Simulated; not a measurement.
# What r²SCAN and CCSD(T) cost for AlGeH5O2

AlGeH5O2 (SMILES [OH][Al]([OH])[GeH3]) has 9 atoms, and is taken here as neutral and with spin multiplicity 1. A run at the CCSD(T)/def2-SVP level (103 basis functions) needed 8.1 s, on 2 threads of an Intel Xeon at 2.7 GHz. Every run below took under a minute.

Neighbour distances: Al–Ge 2.45 Å, Al–O 1.71 Å, Ge–H 1.54 Å, O–H 0.96 Å. Single points, run with an electronic-structure code. Each run used 2 threads of an Intel Xeon at 2.7 GHz.
- PBE0 (def2-TZVPD, 222 functions; also forces): 11 s; energy −2472.54505 hartree, HOMO–LUMO gap 7.25 eV, dipole 2.32 D
- MP2 (def2-TZVPP, 222 functions; 16 frozen orbitals): 5.4 s; energy −2470.94958 hartree, correlation energy −0.82582 hartree
- CCSD(T) (def2-SVP, 103 functions; 16 frozen orbitals): 8.1 s; energy −2470.29034 hartree, correlation energy −0.71509 hartree

No ratio to PBE0/def2-TZVPD is drawn for MP2/def2-TZVPP or CCSD(T)/def2-SVP, since the runs differ in settings.

Another geometry was used too. Neighbour distances: Al–Ge 2.40 Å, Al–O 1.65 Å, Ge–H 1.51 Å, O–H 0.95 Å. Single point, run with an electronic-structure code. Settings: def2-SVP (103 functions); no search from other starts. r²SCAN-D4 took 1.4 s on 2 threads of an Intel Xeon at 2.7 GHz. Result: energy −2472.42509 hartree.

The CCSD(T)/def2-SVP run was launched with `dft run input.yaml --threads 2 --pin off --max-ram 4350MiB --events-out events.jsonl --progress --plain --runs-dir runs`.

Each time is the wall time of a single run on a host shared with other jobs, which makes it rough. The program was a development build of December 2026, and later builds may differ in speed. Unless noted, its times include a search for a lower state from other starts. Results belong to these settings; their convergence is not shown here.
